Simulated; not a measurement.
What PBE0 and CCSD(T) cost for CH4AlGaSn

CH4AlGaSn has 8 atoms, and is taken here as neutral and with spin multiplicity 1. A run at the CCSD(T)/def2-SVP level (110 basis functions) needed 14 s, on 2 threads of an Arm Neoverse V1. Every run below took under a minute.

Neighbour distances include: Ga–Sn 3.23 Å, Al–Sn 2.85 Å, Sn–C 2.24 Å, Ga–Al 2.66 Å. Single points, computed with an electronic-structure code. Settings: core potential. Each one ran with 2 threads of an Arm Neoverse V1.

Method   Basis                       Energy (hartree)  Correlation energy (hartree)  HOMO–LUMO gap (eV)  Dipole (D)  Wall time  Notes
PBE0     def2-TZVPD (226 functions)  −2421.69506       –                             3.54                0.87        13 s       also forces
MP2      def2-TZVPP (227 functions)  −2419.49219       −0.80466                      –                   –           9.0 s      19 frozen orbitals
CCSD(T)  def2-SVP (110 functions)    −2418.87927       −0.58013                      –                   –           14 s       19 frozen orbitals

No ratio to PBE0/def2-TZVPD is drawn for MP2/def2-TZVPP or CCSD(T)/def2-SVP, since the runs differ in settings.

The CCSD(T)/def2-SVP run was launched with:
    dft run input.yaml --threads 2 --pin off --max-ram 4350MiB --events-out events.jsonl --progress --plain --runs-dir runs

Times are wall-clock times, each measured once on a host shared with other jobs, which makes it rough. The program was a development build of December 2026, and later builds may differ in speed. Unless noted, its times include a search for a lower state from other starts. The results hold for the settings shown, and need not be converged.
